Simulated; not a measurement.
# C4H7N at 8 levels of theory: results, times and hardware

C4H7N (SMILES CC1=NC1C) has 12 atoms, and is taken here as neutral and with spin multiplicity 1. A run at the CCSD(T)/def2-TZVPP level (253 basis functions) took 2.0 min, on 4 threads of an Arm Neoverse V2. Every run below took under five minutes.

Neighbour distances: C–N 1.25 to 1.52 Å, C–C 1.44 to 1.50 Å, C–H 1.09 Å. Single points, run with an electronic-structure code. Each run used 4 threads of an Arm Neoverse V2.

| Method | Basis | Energy (hartree) | Correlation energy (hartree) | HOMO–LUMO gap (eV) | Dipole (D) | Wall time | Notes |
| --- | --- | --- | --- | --- | --- | --- | --- |
| PBE-D4 | def2-TZVPP (253 functions) | −211.13672 | – | 4.84 | 2.60 | 1.9 s | also forces |
| r²SCAN-D4 | def2-TZVPP (253 functions) | −211.27935 | – | 5.31 | 2.68 | 3.6 s | also forces |
| PBE0-D4 | def2-TZVPP (253 functions) | −211.15674 | – | 7.32 | – | 2.0 s |  |
| ωB97M-V | def2-TZVPP (253 functions) | −211.30685 | – | 11.88 | 2.68 | 8.0 s | also forces |
| ωB97X-V | def2-TZVPP (253 functions) | −211.34458 | – | 12.08 | – | 5.5 s |  |
| B2PLYP | def2-TZVPP (253 functions) | −211.21629 | – | – | – | 4.2 s | 5 frozen orbitals |
| MP2 | def2-QZVPP (495 functions) | −210.94150 | −0.92318 | – | – | 19 s | 5 frozen orbitals |
| CCSD(T) | def2-TZVPP (253 functions) | −210.95141 | −0.94272 | – | – | 2.0 min | 5 frozen orbitals |

At the same numerical settings on the same kind of machine, r²SCAN-D4/def2-TZVPP took about 1.9 times as long as PBE-D4/def2-TZVPP, and ωB97M-V/def2-TZVPP about 4.1 times. No ratio to PBE-D4/def2-TZVPP is drawn for the other higher levels, since the runs differ in settings.

The CCSD(T)/def2-TZVPP run was launched with `dft run in.yaml --threads 4 --pin off --events-out ev --progress --plain --max-ram 10444MiB`.

Times are wall-clock times, each measured once on a shared host, where other jobs can slow it. The times of the program are those of a development build of December 2026. Unless noted, its times include a search for a lower state from other starts. The results hold for the settings shown, and need not be converged.
